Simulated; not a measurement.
# The cost of calculations on C6H12

C6H12 has 18 atoms, and is taken here with a charge of +1 and with spin multiplicity 2. A run at the CCSD(T)/def2-TZVPP level (354 basis functions) took 69 s, on one NVIDIA H100 GPU and 2 threads of an AMD EPYC 7R13 (Zen 3). Every run below took under five minutes.

Neighbour distances: C–C 1.33 to 1.52 Å, C–H 1.08 to 1.10 Å. Single points, run with an electronic-structure code. Settings: unrestricted. Each run used one NVIDIA H100 GPU and 2 threads of an AMD EPYC 7R13 (Zen 3).

| Method | Basis | Energy (hartree) | Correlation energy (hartree) | Wall time | Notes |
| --- | --- | --- | --- | --- | --- |
| PBE-D4 | def2-TZVPP (354 functions) | −235.27554 | – | 4.5 s |  |
| r²SCAN-D4 | def2-TZVPP (354 functions) | −235.45746 | – | 4.5 s |  |
| B3LYP-D4 | def2-TZVPP (354 functions) | −235.63456 | – | 3.3 s |  |
| PBE0-D4 | def2-TZVPP (354 functions) | −235.31679 | – | 3.0 s |  |
| ωB97M-V | def2-TZVPP (354 functions) | −235.46170 | – | 6.0 s |  |
| B2PLYP | def2-TZVPP (354 functions) | −235.36848 | – | 3.3 s | 6 frozen orbitals |
| MP2 | def2-QZVPP (702 functions) | −235.02574 | −1.03399 | 5.5 s | 6 frozen orbitals |
| CCSD(T) | def2-TZVPP (354 functions) | −235.06617 | −1.08554 | 69 s | 6 frozen orbitals |

No ratio to PBE-D4/def2-TZVPP is drawn for the higher levels, because of different settings or searches for a lower state.

The CCSD(T)/def2-TZVPP run was launched with `dft run in.yaml --threads 2 --pin off --events-out ev --progress --plain --max-ram 31744MiB --backend cuda --devices 0, --max-vram 18GiB`.

Each time is the wall time of a single run on a host shared with other jobs, which makes it rough. Other jobs may have used the GPU too. The program was a development build of December 2026, and later builds may differ in speed. Unless noted, its times include a search for a lower state from other starts. Results belong to these settings; their convergence is not shown here.
